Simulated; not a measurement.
# RuP: results and run times by method

The system is a crystal of composition RuP. A run at the r²SCAN level (2 atoms, 15×15×15 k mesh) needed 13 s, on 1 thread of an Intel Xeon Platinum 8488C (Sapphire Rapids). Every run below took under a minute.

Cell: 2 atoms, space group Fm-3m, edges of 3.446 Å, angles of 60°, 14.46 Å³ per atom. Single points with forces, stress and bands on a path, computed with an electronic-structure code. Settings: a 15×15×15 k mesh; no spin polarisation. Each run used 1 thread of an Intel Xeon Platinum 8488C (Sapphire Rapids).

| Method | Basis | Gap (eV) | Pressure (GPa) | Wall time | Notes |
| --- | --- | --- | --- | --- | --- |
| LDA | all-electron LAPW | none | −10.1 | 33 s |  |
| PBEsol | all-electron LAPW | none | −6.6 | 33 s |  |
| r²SCAN | PAW, 500 eV | none | −2.1 | 13 s | also field gradients |

No ratio to LDA is drawn for r²SCAN, since the runs differ in settings.

The r²SCAN run was launched with `dft run input.yaml --threads 1 --pin off --max-ram 2048MiB --backend cpu --events-out ev --progress --plain --runs-dir out`.

Each time is the wall time of a single run on a host shared with other jobs, which makes it rough. The program was a development build of December 2026, and later builds may differ in speed. Results belong to these settings; their convergence is not shown here.
